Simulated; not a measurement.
Zn24HS23 at 2 levels of theory: results, times and hardware

The system is a supercell of composition Zn24HS23. A run at the r²SCAN level (48 atoms, 3×2×2 k mesh) took 10 min, on 4 threads of an Arm Neoverse V1.

Starting cell: 48 atoms, edges of 7.622, 11.433 and 12.468 Å, angles of 90°, 90° and 120°, 19.60 Å³ per atom. Relaxation of the atoms, computed with an electronic-structure code. Further output: populations, fields on a grid and field gradients. Settings: plane waves to 420 eV with PAW; a 3×2×2 k mesh; spin-polarised. PBE took 39 min on 4 threads of an Arm Neoverse V1. Result: gap 0.31 eV, net moment 1.00 μB.

Cell: 48 atoms, edges of 7.622, 11.433 and 12.468 Å, angles of 90°, 90° and 120°, 19.60 Å³ per atom. Its atoms' positions may differ from those above. Single point with forces, stress, populations and field gradients, computed with an electronic-structure code. Settings: plane waves to 500 eV with PAW; a 3×2×2 k mesh; spin-polarised. r²SCAN took 10 min on 4 threads of an Arm Neoverse V1. Result: gap 0.71 eV, pressure −0.9 GPa, largest force 0.087 eV/Å, net moment 1.00 μB.

The r²SCAN run was launched with:
    dft run input.yaml --threads 4 --pin off --max-ram 10240MiB --backend cpu --events-out ev --progress --plain --runs-dir out

Each time is the wall time of a single run on a shared host, where other jobs can slow it. The program was a development build of December 2026, and later builds may differ in speed. With spin, its times can include a search for a lower state. Gaps lie between the cell's highest filled and lowest empty level on the k mesh. The results hold for the settings shown, and need not be converged.
